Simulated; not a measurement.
# GaNHSF at 3 levels of theory: results, times and hardware

GaNHSF has 5 atoms, and is taken here as neutral and with spin multiplicity 1. A run at the PBE0/def2-TZVPD level (186 basis functions) needed 7.2 s, on 1 thread of an Intel Xeon Platinum 8488C (Sapphire Rapids). Every run below took under ten seconds.

Neighbour distances: Ga–F 1.81 Å, Ga–N 2.38 Å, N–S 1.57 Å, N–H 1.03 Å. Single points, computed with an electronic-structure code. Hardware for each run: 1 thread of an Intel Xeon Platinum 8488C (Sapphire Rapids).
- r²SCAN-D4 (def2-SVP, 83 functions; no search from other starts): 1.6 s; energy −2477.62353 hartree
- HF (STO-3G, 38 functions): 1.1 s; energy −2446.27334 hartree

No cost ratio is given, since the runs differ in settings.

Another geometry was used too. Neighbour distances: Ga–F 1.77 Å, Ga–N 1.97 Å, N–S 1.63 Å, N–H 1.02 Å. Single point, computed with an electronic-structure code. Settings: def2-TZVPD (186 functions). PBE0 took 7.2 s on 1 thread of an Intel Xeon Platinum 8488C (Sapphire Rapids). Result: energy −2477.73643 hartree.

The PBE0/def2-TZVPD run was launched with `dft run input.yaml --threads 1 --pin off --max-ram 2610MiB --events-out events.jsonl --progress --plain --runs-dir runs`.

Times are wall-clock times, each measured once on a shared host, where other jobs can slow it. The times of the program are those of a development build of December 2026. Unless noted, its times include a search for a lower state from other starts. Results belong to these settings; their convergence is not shown here.
